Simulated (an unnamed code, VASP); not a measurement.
# Ge2P4Te at 2 levels of theory: results, times and hardware

The system is a crystal of composition Ge2P4Te. A relaxation of cell and atoms at the r²SCAN+rVV10 level (7 atoms, 6×6×6 k mesh) needed 90 s in the unnamed code, on 4 threads of an Arm Neoverse V1.

Starting cell: 7 atoms, space group I4/mmm, edges of 7.416 Å, angles of 140.9°, 140.9° and 56.5°, 22.98 Å³ per atom. Relaxation of cell and atoms, computed with the unnamed code. Further output: fields on a grid. Settings: plane waves to 500 eV with PAW; a 6×6×6 k mesh; no spin polarisation. r²SCAN+rVV10 took 90 s on 4 threads of an Arm Neoverse V1. Result: relaxed volume 23.46 Å³/atom, no gap.

The cell is the same as at the start above. Single point with forces and stress, computed with VASP 6.6.1. Settings: plane waves to 500 eV with PAW (Ge_d, P, Te); a 6×6×6 k mesh; no spin polarisation; PBEsol with 1 MPI rank on an AMD EPYC (Zen 5). Result: no gap, pressure 0.1 GPa, largest force 0.025 eV/Å.

The r²SCAN+rVV10 run was launched with `dft run input.yaml --threads 4 --pin off --max-ram 4608MiB --backend cpu --events-out ev --progress --plain --runs-dir out`.

Times are wall-clock times, each measured once on a host shared with other jobs, which makes it rough. The times of the unnamed code are those of a development build of December 2026. Results belong to these settings; their convergence is not shown here.
